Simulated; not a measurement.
# What HF and r²SCAN cost for C6H6O2

C6H6O2 (SMILES C=C1C=C(O)C=C1O) has 14 atoms, and is taken here as neutral and with spin multiplicity 1. A run at the r²SCAN-D4/def2-SVP level (142 basis functions) needed 5.1 s, on 2 threads of an Intel Xeon at 2.5 GHz (Skylake/Cascade Lake).

Neighbour distances: C–O 1.35 Å, C–C 1.34 to 1.48 Å, O–H 0.96 to 0.97 Å, C–H 1.07 to 1.08 Å. Single points, computed with an electronic-structure code. Each run used 2 threads of an Intel Xeon at 2.5 GHz (Skylake/Cascade Lake).

| Method | Basis | Energy (hartree) | HOMO–LUMO gap (eV) | Wall time | Notes |
| --- | --- | --- | --- | --- | --- |
| r²SCAN-D4 | def2-SVP (142 functions) | −382.14592 | 2.28 | 5.1 s | no search from other starts |
| HF | STO-3G (46 functions) | −375.49890 | – | 0.83 s |  |

No cost ratio is given, since the runs differ in settings.

The r²SCAN-D4/def2-SVP run was launched with `dft run input.yaml --threads 2 --pin off --max-ram 5220MiB --events-out events.jsonl --progress --plain --runs-dir runs`.

Each time is the wall time of a single run on a shared host, where other jobs can slow it. The program was a development build of December 2026, and later builds may differ in speed. Unless noted, its times include a search for a lower state from other starts. Results belong to these settings; their convergence is not shown here.
